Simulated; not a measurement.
# GaH2SOF at 7 levels of theory: results, times and hardware

GaH2SOF (SMILES [OH][Ga]([F])[SH]) has 6 atoms, and is taken here as neutral and with spin multiplicity 1. A run at the CCSD(T)/def2-QZVPP level (333 basis functions) finished in 8.0 s, on one NVIDIA H100 GPU and 2 threads of an AMD EPYC 7R13 (Zen 3).

Neighbour distances include: Ga–S 2.18 Å, Ga–F 1.74 Å, Ga–O 1.77 Å, S–H 1.34 Å. Single points, run with an electronic-structure code.

| Method | Basis | Energy (hartree) | Correlation energy (hartree) | HOMO–LUMO gap (eV) | Dipole (D) | Wall time | Hardware | Notes |
| --- | --- | --- | --- | --- | --- | --- | --- | --- |
| PBE-D4 | def2-TZVPP (180 functions) | −2498.89387 | – | 4.79 | 2.27 | 2.3 s | 2 threads, AMD EPYC 7R13 (Zen 3) | also forces |
| r²SCAN-D4 | def2-TZVPP (180 functions) | −2499.41448 | – | 5.44 | 2.30 | 4.1 s | 2 threads, AMD EPYC 7R13 (Zen 3) | also forces |
| B3LYP-D4 | def2-TZVPP (180 functions) | −2499.59981 | – | 6.41 | 2.43 | 3.8 s | 2 threads, AMD EPYC 7R13 (Zen 3) | also forces |
| PBE0-D4 | def2-TZVPP (180 functions) | −2498.96147 | – | 7.03 | – | 3.2 s | 2 threads, AMD EPYC 7R13 (Zen 3) |  |
| ωB97M-V | def2-TZVPP (180 functions) | −2499.35451 | – | 11.08 | 2.38 | 9.0 s | 2 threads, AMD EPYC 7R13 (Zen 3) | also forces |
| B2PLYP | def2-TZVPP (180 functions) | −2498.93865 | – | – | – | 4.9 s | 2 threads, AMD EPYC 7R13 (Zen 3) | 16 frozen orbitals |
| CCSD(T) | def2-TZVPP (180 functions) | −2497.39553 | −0.93593 | – | – | 2.5 s | 1 × NVIDIA H100 + 2 threads, AMD EPYC 7R13 (Zen 3) | 16 frozen orbitals |
| CCSD(T) | def2-QZVPP (333 functions) | −2497.74630 | −1.22639 | – | – | 8.0 s | 1 × NVIDIA H100 + 2 threads, AMD EPYC 7R13 (Zen 3) | 16 frozen orbitals |

With matching settings and hardware, r²SCAN-D4/def2-TZVPP took about 1.8 times as long as PBE-D4/def2-TZVPP, and ωB97M-V/def2-TZVPP about 4.0 times. No ratio to PBE-D4/def2-TZVPP is drawn for some of the others, since the runs differ in hardware or settings.

The CCSD(T)/def2-QZVPP run was launched with `dft run in.yaml --threads 2 --pin off --events-out ev --progress --plain --max-ram 32768MiB --backend cuda --devices 0, --max-vram 18GiB`.

Times are wall-clock times, each measured once on a host shared with other jobs, which makes it rough. Other jobs may have used the GPU too. The times of the program are those of a development build of December 2026. Unless noted, its times include a search for a lower state from other starts. The results hold for the settings shown, and need not be converged.
